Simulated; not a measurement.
# What PBE and HSE06 cost for AlC63

The system is a supercell of composition AlC63. A run at the HSE06 level (64 atoms, 1×1×1 shifted k mesh) took 2.2 min, on 7 threads of an Arm Neoverse V2.

Starting cell: 64 atoms, edges of 7.933, 9.331 and 9.331 Å, angles of 63.5°, 68.8° and 68.8°, 8.74 Å³ per atom. Relaxation of the atoms, run with an electronic-structure code. Further output: populations. Settings: plane waves to 420 eV with PAW; a 2×2×2 k mesh; spin-polarised. PBE took 10 min on 4 threads of an Arm Neoverse V2. Result: no gap.

Another structure of this composition: 64 atoms, edges of 7.108 Å, angles of 90°, 5.61 Å³ per atom. Single point with forces, populations and analysis of states, run with an electronic-structure code. Settings: plane waves to 420 eV with PAW; a 1×1×1 shifted k mesh; spin-polarised; symmetry off. HSE06 took 2.2 min on 7 threads of an Arm Neoverse V2. Result: largest force 0.468 eV/Å.

At one k point in this cell, the results of HSE06 may be off.

Each time is the wall time of a single run on a shared host, where other jobs can slow it. The times of the program are those of a development build of December 2026. With spin, its times can include a search for a lower state. The 1×1×1 mesh is coarse, and a denser one would cost more. Some runs may not have reached the lowest state. The results hold for the settings shown, and need not be converged.
